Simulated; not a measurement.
# How long does PBE0 take for AlN2H4?

AlN2H4 (SMILES [NH-][AlH][NH2]) has 7 atoms, and is taken here with a charge of −1 and with spin multiplicity 3, which need not be its ground state. A run at the PBE0/def2-TZVPD level (153 basis functions) finished in 23 s, on 1 thread of an Intel Xeon Platinum 8259CL (Cascade Lake). Every run below took under a minute.

Neighbour distances: Al–N 1.75 to 1.85 Å, Al–H 1.65 Å, N–H 1.02 to 1.03 Å. Single point, computed with an electronic-structure code. Settings: def2-TZVPD (153 functions); unrestricted. PBE0 took 23 s on 1 thread of an Intel Xeon Platinum 8259CL (Cascade Lake). Result: energy −354.09942 hartree.

Another geometry was used too. Neighbour distances: Al–N 1.72 to 1.84 Å, Al–H 1.64 Å, N–H 1.01 to 1.02 Å. Single point, run with an electronic-structure code. Settings: def2-SVPD (96 functions); unrestricted; no search from other starts. r²SCAN-D4 took 4.5 s on 1 thread of an Intel Xeon Platinum 8259CL (Cascade Lake). Result: energy −354.03681 hartree.

The PBE0/def2-TZVPD run was launched with `dft run input.yaml --threads 1 --pin off --max-ram 2610MiB --events-out events.jsonl --progress --plain --runs-dir runs`.

Each time is the wall time of a single run on a host shared with other jobs, which makes it rough. The times of the program are those of a development build of December 2026. Unless noted, its times include a search for a lower state from other starts. The results hold for the settings shown, and need not be converged.
